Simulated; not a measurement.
# Zn4Se3S at 3 levels of theory: results, times and hardware

The system is a periodic cell of composition Zn4Se3S. A relaxation of cell and atoms at the r²SCAN level (16 atoms, 4×4×4 k mesh) needed 1.7 min, on 8 threads of an Intel Xeon 6975P-C (Granite Rapids). Every run below took under five minutes.

Starting cell: 16 atoms, space group P1, edges of 6.863, 6.863 and 7.925 Å, angles of 90°, 106.8° and 99.6°, 21.99 Å³ per atom. Relaxations of cell and atoms, computed with an electronic-structure code. Settings: a 4×4×4 k mesh; no spin polarisation.

| Method | Basis | Relaxed volume (Å³/atom) | Gap (eV) | Wall time | Hardware |
| --- | --- | --- | --- | --- | --- |
| LDA | PAW (an earlier set), 420 eV | 20.78 | 1.42 | 2.9 min | 8 threads, Arm Neoverse V2 |
| PBE | PAW (an earlier set), 420 eV | 22.70 | 1.30 | 2.5 min | 8 threads, Arm Neoverse V2 |
| r²SCAN | PAW (an earlier set), 500 eV | 21.87 | 2.02 | 1.7 min | 8 threads, Intel Xeon 6975P-C (Granite Rapids) |

No ratio to PBE is drawn for r²SCAN, since the runs differ in hardware and settings.

The r²SCAN run was launched with `dft run input.yaml --threads 8 --pin off --max-ram 22528MiB --backend cpu --events-out ev --progress --plain --runs-dir out`.

Each time is the wall time of a single run on a shared host, where other jobs can slow it. The times of the program are those of a development build of December 2026. Gaps are read on the k mesh, which can miss the band edges. The results hold for the settings shown, and need not be converged.
